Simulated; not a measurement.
# How long does r²SCAN take for KSiH3O?

KSiH3O has 6 atoms, and is taken here as neutral and with spin multiplicity 1. A run at the r²SCAN-D4/def2-SVP level (71 basis functions) finished in 1.5 s, on 2 threads of an Arm Neoverse V1.

Neighbour distances include: K–Si 3.35 Å, Si–O 1.60 Å, K–H 1.83 to 2.92 Å, Si–H 1.49 Å. Single points, run with an electronic-structure code. Each one ran with 2 threads of an Arm Neoverse V1.

| Method | Basis | Energy (hartree) | Wall time | Notes |
| --- | --- | --- | --- | --- |
| r²SCAN-D4 | def2-SVP (71 functions) | −966.03944 | 1.5 s | no search from other starts |
| HF | STO-3G (30 functions) | −954.13140 | 0.12 s |  |

No cost ratio is given, since the runs differ in settings.

The r²SCAN-D4/def2-SVP run was launched with `dft run input.yaml --threads 2 --pin off --max-ram 4350MiB --events-out events.jsonl --progress --plain --runs-dir runs`.

Each time is the wall time of a single run on a shared host, where other jobs can slow it. The program was a development build of December 2026, and later builds may differ in speed. Unless noted, its times include a search for a lower state from other starts. Results belong to these settings; their convergence is not shown here.
